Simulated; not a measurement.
# The cost of calculations on Ba8Zr8AgO24

The system is a supercell of composition Ba8Zr8AgO24 with a charge of +1 per cell. A run at the r²SCAN level (41 atoms, 1×1×1 shifted k mesh) finished in 9.5 s, on one NVIDIA H100 GPU and 2 threads of an AMD EPYC 7R13 (Zen 3).

Cell: 41 atoms, edges of 8.362 Å, angles of 90°, 14.26 Å³ per atom. Single point with forces, populations and analysis of states, computed with an electronic-structure code. Settings: plane waves to 500 eV with PAW; a 1×1×1 shifted k mesh; no spin polarisation; symmetry off. r²SCAN took 9.5 s on one NVIDIA H100 GPU and 2 threads of an AMD EPYC 7R13 (Zen 3). Result: gap 3.62 eV, largest force 0.242 eV/Å.

Starting cell: 41 atoms, edges of 8.362 Å, angles of 90°, 14.26 Å³ per atom. Its atoms' positions may differ from those above. Relaxation of the atoms, computed with an electronic-structure code. Further output: populations. Settings: plane waves to 420 eV with PAW; a 1×1×1 shifted k mesh; no spin polarisation; symmetry off. PBEsol took 17 s on one NVIDIA H100 GPU and 2 threads of an AMD EPYC 7R13 (Zen 3). Result: gap 3.13 eV.

The r²SCAN run was launched with `dft run in.yaml --threads 2 --pin off --max-ram 30400MiB --runs-dir r --events-out ev --progress --plain --backend cuda --devices 0, --max-vram 18GiB`.

Times are wall-clock times, each measured once on a host shared with other jobs, which makes it rough. Other jobs may have used the GPU too. The times of the program are those of a development build of December 2026. Gaps lie between the cell's highest filled and lowest empty level on the k mesh. The 1×1×1 mesh is coarse, and a denser one would cost more. The results hold for the settings shown, and need not be converged.
